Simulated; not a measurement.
# Timings for C4H7BBrCl: r²SCAN, CCSD(T) and more

C4H7BBrCl (SMILES CBC(Br)=C(C)Cl) has 14 atoms, and is taken here as neutral and with spin multiplicity 1. A run at the CCSD(T)/def2-SVP level (155 basis functions) finished in 59 s, on 4 threads of an Arm Neoverse V1. Every run below took under five minutes.

Neighbour distances include: C–Br 1.92 Å, C–Cl 1.74 Å, C–C 1.37 to 1.49 Å, B–C 1.55 to 1.56 Å. Single points, computed with an electronic-structure code. Hardware for each run: 4 threads of an Arm Neoverse V1.
- MP2 (def2-TZVPP, 343 functions; 19 frozen orbitals): 15 s; energy −3213.44230 hartree, correlation energy −1.23930 hartree
- CCSD(T) (def2-SVP, 155 functions; 19 frozen orbitals): 59 s; energy −3212.62880 hartree, correlation energy −1.09722 hartree

No cost ratio is given, since the runs differ in settings.

Another geometry was used too. Neighbour distances include: C–Br 1.93 Å, C–Cl 1.73 Å, C–C 1.35 to 1.50 Å, B–C 1.55 to 1.56 Å. Single point, run with an electronic-structure code. Settings: def2-SVP (155 functions); no search from other starts. r²SCAN-D4 took 2.7 s on 4 threads of an Arm Neoverse V1. Result: energy −3215.08817 hartree.

The CCSD(T)/def2-SVP run was launched with `dft run input.yaml --threads 4 --pin off --max-ram 7830MiB --events-out events.jsonl --progress --plain --runs-dir runs`.

Times are wall-clock times, each measured once on a shared host, where other jobs can slow it. The program was a development build of December 2026, and later builds may differ in speed. Unless noted, its times include a search for a lower state from other starts. The results hold for the settings shown, and need not be converged.
